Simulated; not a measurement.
How long does r²SCAN take for Li2ZnCl4?

The system is a periodic cell of composition Li2ZnCl4. A run at the r²SCAN level (28 atoms, 3×4×5 k mesh) needed 4.9 min, on 1 thread of an Arm Neoverse V1. Every run below took under ten minutes.

Starting cell: 28 atoms, space group Pnma, edges of 12.776, 7.418 and 6.111 Å, angles of 90°, 20.68 Å³ per atom. Relaxation of the atoms, computed with an electronic-structure code. Further output: populations and field gradients. Settings: plane waves to 420 eV with PAW; a 3×4×5 k mesh; no spin polarisation. PBE took 7.4 min on 1 thread of an Arm Neoverse V1. Result: gap 4.69 eV.

Cell: 28 atoms, space group Pnma, edges of 12.776, 7.418 and 6.111 Å, angles of 90°, 20.68 Å³ per atom. Single point with forces, stress, populations and field gradients, run with an electronic-structure code. Settings: plane waves to 500 eV with PAW; a 3×4×5 k mesh; no spin polarisation. r²SCAN took 4.9 min on 1 thread of an Arm Neoverse V1. Result: gap 5.34 eV, pressure −0.7 GPa, largest force 0.163 eV/Å.

The r²SCAN run was launched with:
    dft run input.yaml --threads 1 --pin off --max-ram 3072MiB --backend cpu --events-out ev --progress --plain --runs-dir out

Times are wall-clock times, each measured once on a host shared with other jobs, which makes it rough. The program was a development build of December 2026, and later builds may differ in speed. Gaps are read on the k mesh, which can miss the band edges. The results hold for the settings shown, and need not be converged.
